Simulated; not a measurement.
# What PBEsol and r²SCAN cost for GaAs

The system is a crystal of composition GaAs. A relaxation of cell and atoms at the r²SCAN+rVV10 level (8 atoms, 4×4×4 k mesh) needed 45 s, on 4 threads of an Arm Neoverse V1. Every run below took under five minutes.

Starting cell: 8 atoms, space group P2_13, edges of 5.309 Å, angles of 90°, 18.70 Å³ per atom. Relaxation of cell and atoms, computed with an electronic-structure code. Further output: fields on a grid. Settings: plane waves to 500 eV with PAW; a 4×4×4 k mesh; no spin polarisation. r²SCAN+rVV10 took 45 s on 4 threads of an Arm Neoverse V1. Result: relaxed volume 18.75 Å³/atom, no gap.

Starting cell: 8 atoms, space group P1, edges of 5.312, 5.274 and 5.319 Å, angles of 89.5°, 90.6° and 90.7°, 18.62 Å³ per atom. Relaxation of cell and atoms, run with an electronic-structure code. Settings: plane waves to 420 eV with PAW; a 4×4×4 k mesh; no spin polarisation. PBEsol took 3.6 min on 4 threads of an Arm Neoverse V1. Result: relaxed volume 19.04 Å³/atom, no gap.

The r²SCAN+rVV10 run was launched with `dft run input.yaml --threads 4 --pin off --max-ram 4608MiB --backend cpu --events-out ev --progress --plain --runs-dir out`.

Times are wall-clock times, each measured once on a host shared with other jobs, which makes it rough. The program was a development build of December 2026, and later builds may differ in speed. Results belong to these settings; their convergence is not shown here.
